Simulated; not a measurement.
# The cost of calculations on AlNHOCl

AlNHOCl (SMILES O=[N][AlH][Cl]) has 5 atoms, and is taken here as neutral and with spin multiplicity 3, which need not be its ground state. A run at the CCSD(T)/def2-TZVPP level (160 basis functions) needed 7.8 min, on 1 thread of an Arm Neoverse V2.

Neighbour distances: Al–Cl 2.09 Å, Al–N 1.80 Å, N–O 1.20 Å, Al–H 1.57 Å. Single points, computed with an electronic-structure code. Settings: unrestricted. Each one ran with 1 thread of an Arm Neoverse V2.
- PBE0 (def2-TZVPD, 175 functions; also forces): 9.6 s; energy −832.87982 hartree, dipole 1.38 D
- CCSD(T) (def2-TZVPP, 160 functions; 12 frozen orbitals): 7.8 min; energy −832.12214 hartree, correlation energy −0.70935 hartree

No ratio is drawn from the two times, since the runs differ in settings.

The CCSD(T)/def2-TZVPP run was launched with `dft run input.yaml --threads 1 --pin off --max-ram 2610MiB --events-out events.jsonl --progress --plain --runs-dir runs`.

Each time is the wall time of a single run on a shared host, where other jobs can slow it. The program was a development build of December 2026, and later builds may differ in speed. Unless noted, its times include a search for a lower state from other starts. Results belong to these settings; their convergence is not shown here.
